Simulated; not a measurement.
# Timings for AlF6: PBE, CCSD(T) and more

AlF6 has 7 atoms, and is taken here with a charge of −3 and with spin multiplicity 1. A run at the CCSD(T)/def2-SVPD level (162 basis functions) took 78 s, on 4 threads of an Intel Xeon at 2.5 GHz, building on an earlier run. Every run below took under five minutes.

Neighbour distances: Al–F 1.90 Å. Single points, computed with an electronic-structure code. Settings: no search from other starts. Each run used 4 threads of an Intel Xeon at 2.5 GHz.

| Method | Basis | Energy (hartree) | Correlation energy (hartree) | HOMO–LUMO gap (eV) | Wall time | Notes |
| --- | --- | --- | --- | --- | --- | --- |
| PBE-D4 | def2-TZVPD (283 functions) | −841.16016 | – | 2.99 | 4.1 s | started from an earlier run |
| r²SCAN-D4 | def2-TZVPD (283 functions) | −841.58639 | – | 3.74 | 8.0 s | started from an earlier run |
| HF | STO-3G (39 functions) | −826.21174 | – | 21.82 | 0.45 s |  |
| B3LYP-D4 | def2-TZVPD (283 functions) | −841.89534 | – | 4.89 | 8.5 s | started from an earlier run |
| PBE0-D4 | def2-TZVPD (283 functions) | −841.15908 | – | 5.29 | 9.0 s | started from an earlier run |
| B2PLYP | def2-TZVPD (283 functions) | −841.44205 | – | – | 16 s | 11 frozen orbitals; started from an earlier run |
| MP2 | def2-TZVPD (283 functions) | −840.50965 | −1.69407 | – | 10 s | 11 frozen orbitals; started from an earlier run |
| RPA@PBE | def2-TZVPD (283 functions) | −841.20378 | −2.49326 | – | 14 s | 11 frozen orbitals; started from an earlier run |
| CCSD(T) | def2-SVPD (162 functions) | −839.39684 | −1.36476 | – | 78 s | 11 frozen orbitals; started from an earlier run |

No ratio to PBE-D4/def2-TZVPD is drawn for the higher levels, because of different settings or a start from an earlier run. The highest filled level lies above zero in at least one run, where the extra charge is then held only by the finite basis.

The CCSD(T)/def2-SVPD run was launched with `dft run in.yaml --threads 4 --pin off --events-out ev --progress --plain --max-ram 4787MiB`.

Each time is the wall time of a single run on a shared host, where other jobs can slow it. The times of the program are those of a development build of December 2026. Results belong to these settings; their convergence is not shown here.
